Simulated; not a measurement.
# Timings for ZnGa47N48: PBEsol and r²SCAN

The system is a supercell of composition ZnGa47N48 with a charge of −2 per cell. A run at the r²SCAN level (96 atoms, 1×1×1 shifted k mesh) finished in 17 s, on one NVIDIA GB300 GPU and 8 threads of an Arm Neoverse V2. Every run below took under a minute.

Cell: 96 atoms, edges of 9.548, 11.025 and 10.371 Å, angles of 90°, 11.37 Å³ per atom. Single point with forces, populations and analysis of states, run with an electronic-structure code. Settings: plane waves to 500 eV with PAW; a 1×1×1 shifted k mesh; spin-polarised; symmetry off. r²SCAN took 17 s on one NVIDIA GB300 GPU and 8 threads of an Arm Neoverse V2. Result: gap 0.03 eV, largest force 0.147 eV/Å, net moment 0.60 μB.

Starting cell: 96 atoms, edges of 9.548, 11.025 and 10.371 Å, angles of 90°, 11.37 Å³ per atom. Its atoms' positions may differ from those above. Relaxation of the atoms, computed with an electronic-structure code. Further output: populations. Settings: plane waves to 420 eV with PAW; a 1×1×1 shifted k mesh; spin-polarised; symmetry off. PBEsol took 10 s on one NVIDIA GB300 GPU and 8 threads of an Arm Neoverse V2. Result: no gap.

The r²SCAN run was launched with `dft run in.yaml --threads 8 --pin off --max-ram 118750MiB --runs-dir r --events-out ev --progress --plain --backend cuda --devices 0,`.

Times are wall-clock times, each measured once on a shared host, where other jobs can slow it. Other jobs may have used the GPU too. The program was a development build of December 2026, and later builds may differ in speed. With spin, its times can include a search for a lower state. Gaps lie between the cell's highest filled and lowest empty level on the k mesh. The 1×1×1 mesh is coarse, and a denser one would cost more. Some runs may not have reached the lowest state. The results hold for the settings shown, and need not be converged.
